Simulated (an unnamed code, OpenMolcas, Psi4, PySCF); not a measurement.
# What PBE and CCSD(T) cost for C3H6O

C3H6O (SMILES C=CCO) has 10 atoms, and is taken here as neutral and with spin multiplicity 1. A run at the CCSD(T)/cc-pVDZ level (86 basis functions) needed 20 s in the unnamed code, on 1 thread of an Arm Neoverse V1.

Neighbour distances: C–O 1.42 Å, C–C 1.33 to 1.49 Å, O–H 0.96 Å, C–H 1.08 to 1.10 Å. Single points, run with the unnamed code. Settings: cc-pVDZ (86 functions). Hardware for each run: 1 thread of an Arm Neoverse V1.

| Method | Energy (hartree) | Correlation energy (hartree) | HOMO–LUMO gap (eV) | Wall time | Notes |
| --- | --- | --- | --- | --- | --- |
| PBE | −192.87572 | – | 5.03 | 6.0 s |  |
| revPBE | −193.06336 | – | 5.08 | 6.0 s |  |
| r²SCAN | −193.01056 | – | 5.62 | 11 s |  |
| HF | −191.93877 | – | 14.51 | 2.4 s |  |
| B3LYP | −193.12468 | – | 7.18 | 6.6 s |  |
| PBE0 | −192.89830 | – | 7.68 | 6.6 s |  |
| ωB97M-V | −193.03125 | – | 12.22 | 57 s |  |
| PBE-QIDH | −192.82258 | – | – | 9.3 s | 4 frozen orbitals |
| MP2 | −192.53478 | −0.59600 | – | 3.9 s | 4 frozen orbitals |
| RPA@PBE | −192.86505 | −0.95685 | – | 11 s | 4 frozen orbitals |
| CCSD(T) | −192.59667 | −0.65789 | – | 20 s | 4 frozen orbitals |

With matching settings and hardware, ωB97M-V took about 9.5 times as long as PBE, MP2 about 0.65 times and RPA@PBE about 1.8 times. A ratio under one can come from fewer iterations or a quieter host. No ratio to PBE is drawn for PBE-QIDH or CCSD(T), because of different settings or possibly different loads on the hosts. MP2 gives 91 % of the correlation energy of CCSD(T).

The geometry is the same as above. Single points, computed with PySCF 2.14.0.

| Method | Basis | Energy (hartree) | Correlation energy (hartree) | HOMO–LUMO gap (eV) | Dipole (D) | Hardware | Notes |
| --- | --- | --- | --- | --- | --- | --- | --- |
| PBE | cc-pVDZ (86 functions) | −192.87572 | – | 5.03 | 1.24 | 1 thread, Arm Neoverse V2 |  |
| r²SCAN | cc-pVDZ (86 functions) | −193.01056 | – | 5.62 | 1.33 | 1 thread, Arm Neoverse V2 |  |
| PBE0 | cc-pVDZ (86 functions) | −192.89830 | – | 7.68 | 1.39 | 1 thread, Arm Neoverse V2 |  |
| B2PLYP | cc-pVDZ (86 functions) | −192.91874 | – | – | – | 1 thread, Arm Neoverse V2 | 4 frozen orbitals |
| G₀W₀@PBE | def2-SVP (86 functions) | – | – | 11.98 | – | 1 thread, Arm Neoverse V1 |  |
| CCSD(T) | cc-pVDZ (86 functions) | −192.59667 | −0.65789 | – | – | 1 thread, Arm Neoverse V2 | 4 frozen orbitals |

The GW gap is that between quasiparticle levels.

The geometry is the same as above. Single points, computed with Psi4 1.11. Settings: cc-pVDZ (86 functions).

| Method | Energy (hartree) | Correlation energy (hartree) | HOMO–LUMO gap (eV) | Dipole (D) | Hardware | Notes |
| --- | --- | --- | --- | --- | --- | --- |
| PBE | −192.87572 | – | 5.03 | 1.24 | 1 thread, Intel Xeon Platinum 8259CL (Cascade Lake) | also forces |
| r²SCAN | −193.01057 | – | 5.62 | 1.33 | 1 thread, Intel Xeon 6975P-C (Granite Rapids) | also forces |
| HF | −191.93877 | – | 14.51 | 1.65 | 1 thread, AMD EPYC 7R43 (Zen 3) | also forces |
| ωB97M-V | −193.03125 | – | 12.22 | 1.41 | 1 thread, Intel Xeon 6975P-C (Granite Rapids) |  |
| B2PLYP | −192.91872 | – | – | – | 1 thread, Intel Xeon 6975P-C (Granite Rapids) | 4 frozen orbitals; density fitting for correlation |
| MP2 | −192.53478 | −0.59600 | – | – | 1 thread, AMD EPYC 7R43 (Zen 3) | 4 frozen orbitals |
| MP3 | −192.56958 | −0.63081 | – | – | 1 thread, AMD EPYC 7R43 (Zen 3) | 4 frozen orbitals |
| CCSD | −192.57767 | −0.63890 | – | – | 1 thread, AMD EPYC 7R43 (Zen 3) | 4 frozen orbitals |

MP2 gives 93 % of the correlation energy of CCSD.

The geometry is the same as above. Single points, computed with OpenMolcas 26.06. Settings: cc-pVDZ (86 functions). Hardware for each run: 1 thread of an Arm Neoverse N1.

| Method | Energy (hartree) | Correlation energy (hartree) | HOMO–LUMO gap (eV) | Dipole (D) | Notes |
| --- | --- | --- | --- | --- | --- |
| PBE | −192.87572 | – | 5.03 | 1.24 | also forces |
| r²SCAN | −193.01056 | – | 5.62 | 1.33 | also forces |
| HF | −191.93877 | – | 14.51 | 1.65 | also forces |
| B3LYP | −193.12468 | – | 7.18 | 1.36 | also forces |
| B2PLYP | −192.91874 | – | – | – | 4 frozen orbitals |
| MP2 | −192.53478 | −0.59600 | – | – | 4 frozen orbitals |
| CCSD(T) | −192.59667 | −0.65789 | – | – | 4 frozen orbitals |

MP2 gives 91 % of the correlation energy of CCSD(T).

The CCSD(T)/cc-pVDZ (unnamed code) run was launched with `dft run in.yaml --threads 1 --pin off --max-ram 3480MiB --events-out events.jsonl --progress --plain --runs-dir runs`.

Each time is the wall time of a single run on a shared host, where other jobs can slow it. The times of the unnamed code are those of a development build of December 2026. Unless noted, its times include a search for a lower state from other starts. Results belong to these settings; their convergence is not shown here.
